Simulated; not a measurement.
# Timings for C3H8AlN: LDA, CCSD(T) and more

C3H8AlN (SMILES C=[N][AlH][CH2]C) has 13 atoms, and is taken here as neutral and with spin multiplicity 1. A run at the CCSD(T)/def2-TZVPP level (278 basis functions) finished in 3.6 min, on 4 threads of an Arm Neoverse V1.

Neighbour distances include: Al–N 1.75 Å, Al–C 1.96 Å, C–N 1.24 Å, C–C 1.53 Å. Single points, run with an electronic-structure code. Hardware for each run: 4 threads of an Arm Neoverse V1.

| Method | Basis | Energy (hartree) | Correlation energy (hartree) | HOMO–LUMO gap (eV) | Dipole (D) | Wall time | Notes |
| --- | --- | --- | --- | --- | --- | --- | --- |
| LDA | def2-TZVPP (278 functions) | −413.74383 | – | 3.27 | – | 1.4 s |  |
| BLYP-D4 | def2-TZVPP (278 functions) | −416.32680 | – | 3.44 | – | 2.3 s |  |
| B97M-V | def2-TZVPP (278 functions) | −416.32397 | – | 4.07 | – | 10 s |  |
| r²SCAN-D4 | def2-TZVPP (278 functions) | −416.25116 | – | 3.85 | 1.29 | 6.0 s | also forces |
| HSE06-D4 | def2-TZVPP (278 functions) | −416.04358 | – | 5.01 | – | 3.6 s |  |
| PBE0-D4 | def2-TZVPP (278 functions) | −416.06048 | – | 5.80 | – | 3.1 s |  |
| r²SCAN0-D4 | def2-TZVPP (278 functions) | −416.22730 | – | 6.10 | – | 5.5 s |  |
| PBE-QIDH | def2-TZVPP (278 functions) | −415.93903 | – | – | – | 6.5 s | 9 frozen orbitals |
| MP2 | def2-QZVPP (538 functions) | −415.56066 | −0.84281 | – | – | 32 s | 9 frozen orbitals |
| RPA@PBE | def2-TZVPP (278 functions) | −415.98843 | −1.34037 | – | – | 8.0 s | 9 frozen orbitals |
| CCSD(T) | def2-TZVPP (278 functions) | −415.57613 | −0.87360 | – | – | 3.6 min | 9 frozen orbitals |

With matching settings and hardware, PBE-QIDH/def2-TZVPP took about 4.7 times as long as LDA/def2-TZVPP, RPA@PBE/def2-TZVPP about 5.7 times and CCSD(T)/def2-TZVPP about 150 times. No ratio to LDA/def2-TZVPP is drawn for r²SCAN-D4/def2-TZVPP or MP2/def2-QZVPP, since the runs differ in settings.

The CCSD(T)/def2-TZVPP run was launched with `dft run in.yaml --threads 4 --pin off --events-out ev --progress --plain --max-ram 10444MiB`.

Each time is the wall time of a single run on a host shared with other jobs, which makes it rough. The times of the program are those of a development build of December 2026. Unless noted, its times include a search for a lower state from other starts. Results belong to these settings; their convergence is not shown here.
